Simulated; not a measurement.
# C3H5AlZn at 2 levels of theory: results, times and hardware

C3H5AlZn has 10 atoms, and is taken here as neutral and with spin multiplicity 1. A run at the r²SCAN-D4/def2-SVP level (116 basis functions) finished in 5.1 s, on 2 threads of an Intel Xeon at 2.5 GHz (Skylake/Cascade Lake).

Neighbour distances include: Zn–Al 2.44 Å, Al–C 1.95 Å, C–C 1.49 to 1.63 Å, Al–H 1.55 Å. Single points, computed with an electronic-structure code. Each one ran with 2 threads of an Intel Xeon at 2.5 GHz (Skylake/Cascade Lake).

| Method | Basis | Energy (hartree) | HOMO–LUMO gap (eV) | Wall time | Notes |
| --- | --- | --- | --- | --- | --- |
| r²SCAN-D4 | def2-SVP (116 functions) | −2138.51565 | 2.77 | 5.1 s | no search from other starts |
| HF | STO-3G (47 functions) | −2111.25196 | – | 4.8 s |  |

No cost ratio is given, since the runs differ in settings.

The r²SCAN-D4/def2-SVP run was launched with `dft run input.yaml --threads 2 --pin off --max-ram 4350MiB --events-out events.jsonl --progress --plain --runs-dir runs`.

Each time is the wall time of a single run on a host shared with other jobs, which makes it rough. The program was a development build of December 2026, and later builds may differ in speed. Unless noted, its times include a search for a lower state from other starts. Results belong to these settings; their convergence is not shown here.
